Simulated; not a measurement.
# The cost of calculations on CHGaGeO

CHGaGeO has 5 atoms, and is taken here as neutral and with spin multiplicity 1. A run at the CCSD(T)/def2-TZVP level (164 basis functions) needed 62 s, on 2 threads of an Arm Neoverse V2. Every run below took under five minutes.

Neighbour distances: Ga–O 1.83 Å, Ge–C 1.84 Å, C–O 1.33 Å, C–H 1.12 Å. Single points, computed with an electronic-structure code. Each run used 2 threads of an Arm Neoverse V2.

| Method | Basis | Energy (hartree) | Correlation energy (hartree) | HOMO–LUMO gap (eV) | Dipole (D) | Wall time | Notes |
| --- | --- | --- | --- | --- | --- | --- | --- |
| PBE0 | def2-TZVPD (194 functions) | −4115.14447 | – | 2.69 | 2.04 | 6.6 s | also forces |
| CCSD(T) | def2-TZVP (164 functions) | −4112.77738 | −0.85594 | – | – | 62 s | 20 frozen orbitals |

No ratio is drawn from the two times, since the runs differ in settings.

Another geometry was used too. Neighbour distances: Ga–O 1.74 Å, Ge–C 1.83 Å, C–O 1.38 Å, C–H 1.10 Å. Single point, run with an electronic-structure code. Settings: def2-SVP (97 functions); no search from other starts. r²SCAN-D4 took 1.5 s on 2 threads of an Arm Neoverse V2. Result: energy −4115.06945 hartree.

The CCSD(T)/def2-TZVP run was launched with `dft run input.yaml --threads 2 --pin off --max-ram 4350MiB --events-out events.jsonl --progress --plain --runs-dir runs`.

Each time is the wall time of a single run on a host shared with other jobs, which makes it rough. The program was a development build of December 2026, and later builds may differ in speed. Unless noted, its times include a search for a lower state from other starts. The results hold for the settings shown, and need not be converged.
